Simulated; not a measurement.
# How long does HSE06 take for Si32C32H?

The system is a supercell of composition Si32C32H. A run at the HSE06 level (65 atoms, 1×1×1 shifted k mesh) finished in 14 s, on one NVIDIA GB200 GPU and 8 threads of an Arm Neoverse V2.

Cell: 65 atoms, edges of 8.714 Å, angles of 90°, 10.18 Å³ per atom. Single points with forces, populations and analysis of states, computed with an electronic-structure code. Settings: a 1×1×1 shifted k mesh; spin-polarised; symmetry off.
- LDA (plane waves to 420 eV with PAW): 6.1 s on one NVIDIA H100 GPU and 2 threads of an AMD EPYC 7R13 (Zen 3); gap 0.53 eV, largest force 0.031 eV/Å, net moment 1.00 μB
- PBE (plane waves to 420 eV with PAW): 8.6 s on one NVIDIA H100 GPU and 2 threads of an AMD EPYC 7R13 (Zen 3); gap 0.67 eV, largest force 0.050 eV/Å, net moment 1.00 μB
- r²SCAN (plane waves to 500 eV with PAW): 13 s on one NVIDIA H100 GPU and 2 threads of an AMD EPYC 7R13 (Zen 3); gap 1.09 eV, largest force 0.072 eV/Å, net moment 1.00 μB
- HSE06 (plane waves to 420 eV with PAW): 14 s on one NVIDIA GB200 GPU and 8 threads of an Arm Neoverse V2; largest force 0.072 eV/Å
- PBE0 (plane waves to 420 eV with PAW): 40 s on one NVIDIA H100 GPU and 2 threads of an AMD EPYC 7R13 (Zen 3); largest force 0.077 eV/Å

No ratio to PBE is drawn for r²SCAN, HSE06 or PBE0, because of different hardware or settings or searches for a lower state. At one k point in this cell, the results of HSE06 and PBE0 may be off.

The HSE06 run was launched with `dft run in.yaml --threads 8 --pin off --max-ram 118750MiB --runs-dir r --events-out ev --progress --plain --backend cuda --devices 0, --max-vram 170GiB`.

Each time is the wall time of a single run on a host shared with other jobs, which makes it rough. Other jobs may have used the GPU too. The program was a development build of December 2026, and later builds may differ in speed. With spin, its times can include a search for a lower state. Gaps lie between the cell's highest filled and lowest empty level on the k mesh. The 1×1×1 mesh is coarse, and a denser one would cost more. Results belong to these settings; their convergence is not shown here.
